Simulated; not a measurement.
# CTa at 12 levels of theory: results, times and hardware

CTa has 2 atoms, and is taken here as neutral and with spin multiplicity 4, which need not be its ground state. A run at the CCSD(T)/def2-QZVPP level (138 basis functions) needed 34 s, on one NVIDIA H100 GPU and 2 threads of an AMD EPYC 7R13 (Zen 3).

Neighbour distances: Ta–C 1.75 Å. Single points, run with an electronic-structure code. Settings: unrestricted; core potential.

| Method | Basis | Energy (hartree) | Correlation energy (hartree) | Wall time | Hardware | Notes |
| --- | --- | --- | --- | --- | --- | --- |
| PBE | def2-SVP (46 functions) | −94.80632 | – | 11 s | 1 thread, Arm Neoverse V1 |  |
| revPBE | def2-SVP (46 functions) | −94.88562 | – | 11 s | 1 thread, Arm Neoverse V1 |  |
| r²SCAN | def2-SVP (46 functions) | −94.82911 | – | 15 s | 1 thread, Arm Neoverse V1 |  |
| HF | def2-SVP (46 functions) | −93.98796 | – | 2.1 s | 1 thread, Arm Neoverse V1 |  |
| B3LYP | def2-SVP (46 functions) | −94.83858 | – | 2.8 s | 1 thread, Arm Neoverse V1 |  |
| PBE0 | def2-SVP (46 functions) | −94.75840 | – | 2.5 s | 1 thread, Arm Neoverse V1 |  |
| ωB97M-V | def2-SVP (46 functions) | −94.70098 | – | 23 s | 1 thread, Arm Neoverse V1 |  |
| B2PLYP | def2-SVP (46 functions) | −94.59108 | – | 11 s | 1 thread, Arm Neoverse V1 | 5 frozen orbitals |
| RPA@PBE | def2-SVP (46 functions) | −94.32053 | −0.35895 | 14 s | 1 thread, Arm Neoverse V1 | 5 frozen orbitals |
| CCSD(T) | def2-SVP (46 functions) | −94.21892 | −0.23096 | 17 s | 1 thread, Arm Neoverse V1 | 5 frozen orbitals |
| CCSD(T) | def2-QZVPP (138 functions) | −94.33477 | −0.28399 | 34 s | 1 × NVIDIA H100 + 2 threads, AMD EPYC 7R13 (Zen 3) | 5 frozen orbitals |
| CCSDT(Q) | def2-SVP (46 functions) | −94.22273 | −0.23478 | 45 s | 1 thread, Arm Neoverse V1 | 5 frozen orbitals |

No ratio to PBE/def2-SVP is drawn for the higher levels, because of different hardware or settings or searches for a lower state. ⟨S²⟩ of the unrestricted determinant reaches 4.17, against 3.75 for a pure spin state. CCSDT(Q)/def2-SVP lies 3.81 millihartree below CCSD(T)/def2-SVP. The T1 diagnostic reaches 0.088, so coupled cluster is less dependable here than usual.

Another geometry was used too. Neighbour distances: Ta–C 1.98 Å. Single points, run with an electronic-structure code. Settings: unrestricted; core potential.

| Method | Basis | Energy (hartree) | Correlation energy (hartree) | Wall time | Hardware | Notes |
| --- | --- | --- | --- | --- | --- | --- |
| PBE | def2-TZVPP (87 functions) | −94.84013 | – | 25 s | 1 thread, AMD EPYC 7R13 (Zen 3) |  |
| MP2 | def2-SVP (46 functions) | −94.12847 | −0.13211 | 27 s | 1 thread, Intel Xeon at 2.5 GHz | 5 frozen orbitals; density fitting |

No cost ratio is given, since the runs differ in hardware and settings. ⟨S²⟩ of the unrestricted determinant reaches 5.07, against 3.75 for a pure spin state.

The CCSD(T)/def2-QZVPP run was launched with `dft run in.yaml --threads 2 --pin off --events-out ev --progress --plain --max-ram 16896MiB --backend cuda --devices 0, --max-vram 18GiB`.

Times are wall-clock times, each measured once on a host shared with other jobs, which makes it rough. Other jobs may have used the GPU too. The times of the program are those of a development build of December 2026. Unless noted, its times include a search for a lower state from other starts. Results belong to these settings; their convergence is not shown here.
